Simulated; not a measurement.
# Timings for Mn2O2: PBE, RPA@PBE and more

Mn2O2 has 4 atoms, and is taken here as neutral and with spin multiplicity 3, which need not be its ground state. A run at the RPA@PBE/def2-TZVP level (152 basis functions) finished in 4.6 s, on 4 threads of an Arm Neoverse V2, building on an earlier run. Every run below took under ten seconds.

Neighbour distances: Mn–Mn 2.65 Å, Mn–O 1.67 to 2.06 Å. Single points, run with an electronic-structure code. Settings: unrestricted; no search from other starts. Hardware for each run: 4 threads of an Arm Neoverse V2.

| Method | Basis | Energy (hartree) | Correlation energy (hartree) | Wall time | Notes |
| --- | --- | --- | --- | --- | --- |
| PBE-D4 | def2-TZVP (152 functions) | −2451.97083 | – | 2.7 s | started from an earlier run |
| revPBE-D4 | def2-TZVP (152 functions) | −2452.34621 | – | 2.6 s | started from an earlier run |
| r²SCAN-D4 | def2-TZVP (152 functions) | −2452.48043 | – | 6.5 s | started from an earlier run |
| HF | def2-TZVP (152 functions) | −2449.43545 | – | 3.6 s | started from an earlier run |
| B3LYP-D4 | 6-31G (72 functions) | −2452.14437 | – | 6.0 s |  |
| CAM-B3LYP-D4 | def2-TZVP (152 functions) | −2452.62291 | – | 4.4 s | started from an earlier run |
| PBE0-D4 | def2-TZVP (152 functions) | −2451.96933 | – | 3.9 s | started from an earlier run |
| MP2 | def2-TZVP (152 functions) | −2450.65776 | −1.22231 | 4.2 s | 12 frozen orbitals; started from an earlier run |
| RPA@PBE | def2-TZVP (152 functions) | −2451.19323 | −2.02294 | 4.6 s | 12 frozen orbitals; started from an earlier run |

No ratio to PBE-D4/def2-TZVP is drawn for the higher levels, because of different settings or a start from an earlier run. ⟨S²⟩ of the unrestricted determinant reaches 6.69, against 2.00 for a pure spin state.

The RPA@PBE/def2-TZVP run was launched with `dft run in.yaml --threads 4 --pin off --events-out ev --progress --plain --max-ram 3916MiB`.

Times are wall-clock times, each measured once on a shared host, where other jobs can slow it. The times of the program are those of a development build of December 2026. Results belong to these settings; their convergence is not shown here.
